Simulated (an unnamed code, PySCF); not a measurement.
# C3H8O2SSi: results and run times by method

C3H8O2SSi (SMILES CS[SiH2]OC(C)=O) has 15 atoms, and is taken here as neutral and with spin multiplicity 1. A run at the CCSD(T)/def2-SVP level (146 basis functions) took 25 s in the unnamed code, on 4 threads of an Arm Neoverse V2.

Neighbour distances include: Si–S 2.12 Å, C–S 1.82 Å, Si–O 1.65 Å, C–O 1.20 to 1.33 Å. NMR calculations, run with PySCF 2.14.0 (with in-house routines). Settings: density fitting. Hardware for each run: 1 thread of an Intel Xeon Platinum 8175M (Skylake).

| Method | Basis | Mean C shielding (ppm) | Mean H shielding (ppm) | HOMO–LUMO gap (eV) | Notes |
| --- | --- | --- | --- | --- | --- |
| BP86 | 6-31++G** (182 functions) | 130.6 | 28.83 | 4.52 | also field gradients and a triplet excitation |
| B97-2 | 6-311G** (190 functions) | 121.1 | 29.17 | 6.74 | continuum solvent, chloroform |
| PBE0 | pcSseg-1 (173 functions) | 117.1 | 28.84 | 6.91 | also field gradients and fields on a grid |

No ratio to BP86/6-31++G** is drawn for B97-2/6-311G** or PBE0/pcSseg-1, since the runs differ in settings.

Another geometry was used too. Neighbour distances include: Si–S 2.12 Å, C–S 1.82 Å, Si–O 1.72 Å, C–O 1.21 to 1.34 Å. Single points, run with the unnamed code. Each run used 4 threads of an Arm Neoverse V2.

| Method | Basis | Energy (hartree) | Correlation energy (hartree) | Wall time | Notes |
| --- | --- | --- | --- | --- | --- |
| MP2 | def2-TZVPP (351 functions) | −955.94154 | −1.26190 | 7.8 s | 15 frozen orbitals |
| CCSD(T) | def2-SVP (146 functions) | −955.21651 | −1.09867 | 25 s | 15 frozen orbitals |

No cost ratio is given, since the runs differ in settings.

Another geometry was used too. Neighbour distances include: Si–S 2.13 Å, C–S 1.83 Å, Si–O 1.66 Å, C–O 1.20 to 1.33 Å. Single point, computed with the unnamed code. Settings: def2-SVP (146 functions); no search from other starts. r²SCAN-D4 took 1.7 s on 4 threads of an Arm Neoverse V2. Result: energy −956.72949 hartree.

The CCSD(T)/def2-SVP run was launched with `dft run input.yaml --threads 4 --pin off --max-ram 7830MiB --events-out events.jsonl --progress --plain --runs-dir runs`.

Times are wall-clock times, each measured once on a shared host, where other jobs can slow it. The unnamed code was a development build of December 2026, and later builds may differ in speed. Unless noted, its times include a search for a lower state from other starts. The results hold for the settings shown, and need not be converged.
